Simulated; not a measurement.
# C8H18S at 10 levels of theory: results, times and hardware

C8H18S (SMILES CC(C)CSCC(C)C) has 27 atoms, and is taken here as neutral and with spin multiplicity 1. A run at the CCSD(T)/def2-SVP level (220 basis functions) took 11 s, on one NVIDIA H100 GPU and 5 threads of an AMD EPYC 7R13 (Zen 3).

Neighbour distances: C–S 1.81 Å, C–C 1.52 to 1.53 Å, C–H 1.09 to 1.10 Å. Single points, run with an electronic-structure code. Each run used one NVIDIA H100 GPU and 5 threads of an AMD EPYC 7R13 (Zen 3).

| Method | Basis | Energy (hartree) | Correlation energy (hartree) | HOMO–LUMO gap (eV) | Dipole (D) | Wall time | Notes |
| --- | --- | --- | --- | --- | --- | --- | --- |
| BLYP-D4 | def2-TZVPP (542 functions) | −713.86512 | – | 4.99 | – | 20 s |  |
| revPBE-D4 | def2-TZVPP (542 functions) | −713.91899 | – | 5.15 | – | 12 s |  |
| B97M-V | def2-TZVPP (542 functions) | −713.93793 | – | 5.56 | – | 18 s |  |
| r²SCAN-D4 | def2-TZVPP (542 functions) | −713.80171 | – | 5.73 | 1.73 | 14 s | also forces |
| HSE06-D4 | def2-TZVPP (542 functions) | −713.48323 | – | 6.34 | – | 39 s |  |
| PBE0-D4 | def2-TZVPP (542 functions) | −713.51275 | – | 7.11 | – | 21 s |  |
| r²SCAN0-D4 | def2-TZVPP (542 functions) | −713.77810 | – | 7.60 | – | 14 s |  |
| PBE-QIDH | def2-TZVPP (542 functions) | −713.37125 | – | – | – | 15 s | 13 frozen orbitals |
| MP2 | def2-TZVPP (542 functions) | −712.68265 | −1.59609 | – | – | 18 s | 13 frozen orbitals |
| CCSD(T) | def2-SVP (220 functions) | −712.06976 | −1.46084 | – | – | 11 s | 13 frozen orbitals |

No ratio to BLYP-D4/def2-TZVPP is drawn for the higher levels, because of different settings or a GPU on a shared host.

The CCSD(T)/def2-SVP run was launched with `dft run in.yaml --threads 5 --pin off --events-out ev --progress --plain --max-ram 66560MiB --backend cuda --devices 0, --max-vram 37GiB`.

Each time is the wall time of a single run on a shared host, where other jobs can slow it. Other jobs may have used the GPU too. The times of the program are those of a development build of December 2026. Unless noted, its times include a search for a lower state from other starts. The results hold for the settings shown, and need not be converged.
